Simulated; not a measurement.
# Rb3N: results and run times by method

The system is a crystal of composition Rb3N. A run at the r²SCAN level (8 atoms, 6×6×6 k mesh) needed 2.2 min, on 1 thread of an Intel Xeon 6975P-C (Granite Rapids). Every run below took under ten minutes.

Starting cell: 8 atoms, space group R-3c, edges of 8.058 Å, angles of 56.3°, 42.33 Å³ per atom. Relaxation of cell and atoms, computed with an electronic-structure code. Further output: populations. Settings: plane waves to 420 eV with PAW; a 6×6×6 k mesh; spin-polarised. PBE took 5.3 min on 1 thread of an Intel Xeon 6975P-C (Granite Rapids). Result: relaxed volume 48.78 Å³/atom, no gap, net moment 1.95 μB.

Another cell: 8 atoms, space group R-3c, edges of 8.349 Å, angles of 57.7°, 48.78 Å³ per atom. Single point with forces, stress and populations, run with an electronic-structure code. Settings: plane waves to 500 eV with PAW; a 6×6×6 k mesh; spin-polarised. r²SCAN took 2.2 min on 1 thread of an Intel Xeon 6975P-C (Granite Rapids). Result: no gap, pressure −0.2 GPa, largest force 0.031 eV/Å, net moment 2.77 μB.

The r²SCAN run was launched with `dft run input.yaml --threads 1 --pin off --max-ram 2560MiB --backend cpu --events-out ev --progress --plain --runs-dir out`.

Times are wall-clock times, each measured once on a host shared with other jobs, which makes it rough. The program was a development build of December 2026, and later builds may differ in speed. With spin, its times can include a search for a lower state. Some runs may not have reached the lowest state. Results belong to these settings; their convergence is not shown here.
